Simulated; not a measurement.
# What PBE and CCSD(T) cost for CHBOSe

CHBOSe has 5 atoms, and is taken here as neutral and with spin multiplicity 1. A run at the CCSD(T)/def2-TZVPP level (155 basis functions) took 48 s, on 2 threads of an Arm Neoverse V1. Every run below took under a minute.

Neighbour distances: B–Se 1.84 Å, C–O 1.16 Å, B–C 1.44 Å, Se–H 1.48 Å. Single points, run with an electronic-structure code. Settings: def2-TZVPP (155 functions). Each run used 2 threads of an Arm Neoverse V1.

| Method | Energy (hartree) | Correlation energy (hartree) | HOMO–LUMO gap (eV) | Wall time | Notes |
| --- | --- | --- | --- | --- | --- |
| PBE-D4 | −2539.80933 | – | – | 2.0 s |  |
| r²SCAN-D4 | −2540.23875 | – | – | 4.8 s |  |
| B3LYP-D4 | −2540.36851 | – | – | 2.6 s |  |
| PBE0-D4 | −2539.87703 | – | 2.44 | 2.6 s |  |
| ωB97M-V | −2540.14148 | – | – | 12 s |  |
| CCSD(T) | −2538.60447 | −0.78623 | – | 48 s | 12 frozen orbitals |

On like hardware and at like settings, r²SCAN-D4 took about 2.4 times as long as PBE-D4, ωB97M-V about 5.7 times and CCSD(T) about 24 times.

The CCSD(T) run was launched with `dft run in.yaml --threads 2 --pin off --events-out ev --progress --plain --max-ram 4352MiB`.

Times are wall-clock times, each measured once on a host shared with other jobs, which makes it rough. The times of the program are those of a development build of December 2026. Unless noted, its times include a search for a lower state from other starts. The results hold for the settings shown, and need not be converged.
